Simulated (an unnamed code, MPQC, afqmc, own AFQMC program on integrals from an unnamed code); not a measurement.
# What PBE cost for BHClF

BHClF has 4 atoms, and is taken here as neutral and with spin multiplicity 1.

Neighbour distances: B–Cl 1.74 Å, B–F 1.31 Å, B–H 1.19 Å. Single points, computed with the unnamed code.

| Method | Basis | Energy (hartree) | Correlation energy (hartree) | HOMO–LUMO gap (eV) | Wall time | Hardware | Notes |
| --- | --- | --- | --- | --- | --- | --- | --- |
| PBE | cc-pVDZ (51 functions) | −585.26149 | – | 5.99 | 0.72 s | 1 thread, Arm Neoverse V1 |  |
| r²SCAN | cc-pVDZ (51 functions) | −585.50131 | – | – | 1.9 s | 1 thread, Arm Neoverse V1 |  |
| HF | cc-pVDZ (51 functions) | −584.30884 | – | – | 0.42 s | 1 thread, Arm Neoverse V1 | unrestricted |
| B3LYP | cc-pVDZ (51 functions) | −585.60825 | – | – | 0.90 s | 1 thread, Arm Neoverse V1 |  |
| PBE0 | cc-pVDZ (51 functions) | −585.30826 | – | 8.49 | 0.87 s | 1 thread, Arm Neoverse V1 |  |
| ωB97M-V | cc-pVDZ (51 functions) | −585.53153 | – | 12.94 | 3.7 s | 1 thread, Arm Neoverse V1 |  |
| B2PLYP | cc-pVDZ (51 functions) | −585.34411 | – | – | 1.2 s | 1 thread, Arm Neoverse V1 | 7 frozen orbitals |
| RPA@PBE | cc-pVDZ (51 functions) | −584.91342 | −0.63021 | – | 1.2 s | 1 thread, Arm Neoverse V1 | 7 frozen orbitals |
| CCSD(T) | cc-pVDZ (51 functions) | −584.74416 | −0.43533 | – | 0.78 s | 1 thread, Arm Neoverse V1 | 7 frozen orbitals |
| CCSD(T) | def2-TZVPP (118 functions) | −584.94776 | −0.57855 | – | 4.7 s | 1 × NVIDIA H100 + 2 threads, AMD EPYC 7R13 (Zen 3) | 7 frozen orbitals |
| CCSD(T) | def2-QZVPP (214 functions) | −585.01538 | −0.62776 | – | 36 s | 1 thread, AMD EPYC 7B13 (Zen 3) | 7 frozen orbitals |
| BCCD(T) | cc-pVDZ (51 functions) | −584.74434 | −0.43551 | – | 0.99 s | 1 thread, Arm Neoverse V1 | 7 frozen orbitals |
| CCSDT(Q) | cc-pVDZ (51 functions) | −584.74557 | −0.43673 | – | 28 s | 1 thread, Arm Neoverse V1 | 7 frozen orbitals |

On like hardware and at like settings, B2PLYP/cc-pVDZ took about 0.65 times as long as r²SCAN/cc-pVDZ, RPA@PBE/cc-pVDZ about 0.64 times and CCSDT(Q)/cc-pVDZ about 15 times. A ratio under one can come from fewer iterations or a quieter host. No ratio to r²SCAN/cc-pVDZ is drawn for some of the others, because of different hardware or settings or a very short run. CCSDT(Q)/cc-pVDZ lies 1.41 millihartree below CCSD(T)/cc-pVDZ.

Another geometry was used too. Neighbour distances: B–Cl 1.74 Å, B–F 1.31 Å, B–H 1.20 Å. Single point, run with afqmc (an in-house AFQMC program). Settings: def2-TZVP (105 functions); 18 correlated electrons; integrals made beforehand; AFQMC/CISD (phaseless, with the CISD trial state; statistical error 0.22 millihartree) on one NVIDIA H100 GPU and 2 threads of an AMD EPYC 7R13 (Zen 3). Result: energy −584.94404 hartree.

Another geometry was used too. Neighbour distances: B–Cl 1.69 Å, B–F 1.32 Å, B–H 1.17 Å. Single points, run with MPQC 2.3.1. Settings: started from an earlier run.

| Method | Basis | Energy (hartree) | Correlation energy (hartree) | HOMO–LUMO gap (eV) | Hardware | Notes |
| --- | --- | --- | --- | --- | --- | --- |
| BLYP | def2-SVP (51 functions) | −585.31226 | – | 6.20 | 1 thread, Arm Neoverse N1 |  |
| HF | def2-SVP (51 functions) | −584.05565 | – | 16.00 | 1 thread, Arm Neoverse V1 | also forces |
| B3LYP | 6-31G* (48 functions) | −585.57418 | – | 8.32 | 1 thread, Arm Neoverse V1 | also forces |
| MP2 | 6-311+G** (80 functions) | −584.77544 | −0.43336 | – | 1 thread, Arm Neoverse V1 | 7 frozen orbitals; also forces |

No ratio to BLYP/def2-SVP is drawn for B3LYP/6-31G* or MP2/6-311+G**, since the runs differ in hardware and settings.

Neighbour distances at the start: B–Cl 1.87 Å, B–F 1.48 Å, B–H 1.17 Å. Geometry optimisations, run with the unnamed code. Settings: def2-SVP (51 functions).

| Method | Energy (hartree) | Dipole (D) | Wall time | Hardware | Notes |
| --- | --- | --- | --- | --- | --- |
| PBE0 | −585.06094 | 0.64 | 17 s | 1 × NVIDIA H100 + 1 thread, AMD EPYC 7R13 (Zen 3) |  |
| PBE0-D4 | −585.06245 | 0.63 | 14 s | 1 thread, Intel Xeon Platinum 8259CL (Cascade Lake) | unrestricted |

No ratio is drawn from the two times, since the runs differ in hardware and settings.

The AFQMC/CISD/def2-TZVP run was launched with `afqmc ham --method phaseless --trial cisd --walkers 3800 --populations 20 --least-time 60 --time-step 0.005 --steps-per-block 50 --equilibration-blocks 28 --max-blocks 4000 --target-error 0.00026 --factor-cut 1e-05 --seed 3889 --release-times 0.24,0.51,0.99,1.5 --release-step 0.03 --release-every 4 --taylor-order 6`.

Times are wall-clock times, each measured once on a shared host, where other jobs can slow it. Other jobs may have used the GPU too. The times of the unnamed code are those of a development build of December 2026. Unless noted, its times include a search for a lower state from other starts. The results hold for the settings shown, and need not be converged.
